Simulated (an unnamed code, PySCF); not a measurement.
# C4H10N: results and run times by method

C4H10N (SMILES [NH3+]CC1CC1) has 15 atoms, and is taken here with a charge of +1 and with spin multiplicity 1. A TDDFT calculation at the PBE0/def2-SVPD level (180 basis functions) finished in PySCF.

Neighbour distances: C–N 1.51 Å, C–C 1.49 to 1.51 Å, N–H 1.03 Å, C–H 1.08 to 1.09 Å. Single points, run with the unnamed code. Each run used 2 threads of an Intel Xeon at 2.7 GHz.

| Method | Basis | Energy (hartree) | Wall time | Notes |
| --- | --- | --- | --- | --- |
| r²SCAN-D4 | def2-SVP (120 functions) | −212.63686 | 2.0 s | no search from other starts |
| HF | STO-3G (35 functions) | −208.99266 | 0.33 s |  |

No ratio is drawn from the two times, since the runs differ in settings.

Neighbour distances: C–N 1.51 Å, C–C 1.49 to 1.51 Å, N–H 1.03 Å, C–H 1.08 to 1.09 Å. TDDFT calculation with polarisability, computed with PySCF 2.14.0 (with in-house routines). Settings: def2-SVPD (180 functions); density fitting; PBE0 (6 singlets and 2 triplets). Result: lowest singlet excitation 7.10 eV, HOMO–LUMO gap 8.12 eV.

The r²SCAN-D4/def2-SVP run was launched with `dft run input.yaml --threads 2 --pin off --max-ram 4350MiB --events-out events.jsonl --progress --plain --runs-dir runs`.

Times are wall-clock times, each measured once on a shared host, where other jobs can slow it. The times of the unnamed code are those of a development build of December 2026. Unless noted, its times include a search for a lower state from other starts. Results belong to these settings; their convergence is not shown here.
